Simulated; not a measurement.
C11H10 at 2 levels of theory: results, times and hardware

C11H10 has 21 atoms, and is taken here with a charge of +1 and with spin multiplicity 2. A run at the ωB97X-V/cc-pVTZ-DK level (470 basis functions) finished in 10 s, on one NVIDIA H100 GPU and 5 threads of an AMD EPYC 7R13 (Zen 3).

Neighbour distances: C–C 1.36 to 1.50 Å, C–H 1.08 to 1.09 Å. Single points, computed with an electronic-structure code. Settings: unrestricted. Each run used one NVIDIA H100 GPU and 5 threads of an AMD EPYC 7R13 (Zen 3).

Method         Basis                       Energy (hartree)  Wall time  Notes
revPBE-D3(BJ)  def2-TZVPD (497 functions)  −425.01411        27 s
ωB97X-V        cc-pVTZ-DK (470 functions)  −425.09813        10 s       no search from other starts

No cost ratio is given, since the runs differ in settings.

The ωB97X-V/cc-pVTZ-DK run was launched with:
    dft run in.yaml --threads 5 --pin off --events-out ev --progress --plain --max-ram 66560MiB --backend cuda --devices 0, --max-vram 37GiB

Times are wall-clock times, each measured once on a shared host, where other jobs can slow it. Other jobs may have used the GPU too. The program was a development build of December 2026, and later builds may differ in speed. Unless noted, its times include a search for a lower state from other starts. Results belong to these settings; their convergence is not shown here.
